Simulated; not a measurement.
How long does HSE06 take for C90H42?

The system is a wire of composition C90H42. A run at the HSE06 level (132 atoms, 1×1×4 k mesh) needed 2.6 min, on one NVIDIA GB300 GPU and 8 threads of an Arm Neoverse V2.

Cell: 132 atoms, edges of 24.400, 24.400 and 3.554 Å, angles of 90°. Single point with forces, populations and analysis of states, computed with an electronic-structure code. Settings: plane waves to 420 eV with PAW; a 1×1×4 k mesh; no spin polarisation. HSE06 took 2.6 min on one NVIDIA GB300 GPU and 8 threads of an Arm Neoverse V2. Result: gap 3.48 eV, largest force 0.521 eV/Å.

The forces show that the atoms are well away from equilibrium.

Starting cell: 132 atoms, edges of 24.400, 24.400 and 3.554 Å, angles of 90°. Its atoms' positions may differ from those above. Relaxation of the atoms, computed with an electronic-structure code. Further output: populations. Settings: plane waves to 420 eV with PAW; a 1×1×6 k mesh; no spin polarisation. PBEsol took 26 s on one NVIDIA GB300 GPU and 8 threads of an Arm Neoverse V2. Result: gap 2.72 eV.

The HSE06 run was launched with:
    dft run in.yaml --threads 8 --pin off --max-ram 118750MiB --runs-dir r --events-out ev --progress --plain --backend cuda --devices 0,

Times are wall-clock times, each measured once on a host shared with other jobs, which makes it rough. Other jobs may have used the GPU too. The times of the program are those of a development build of December 2026. Gaps lie between the cell's highest filled and lowest empty level on the k mesh. Results belong to these settings; their convergence is not shown here.
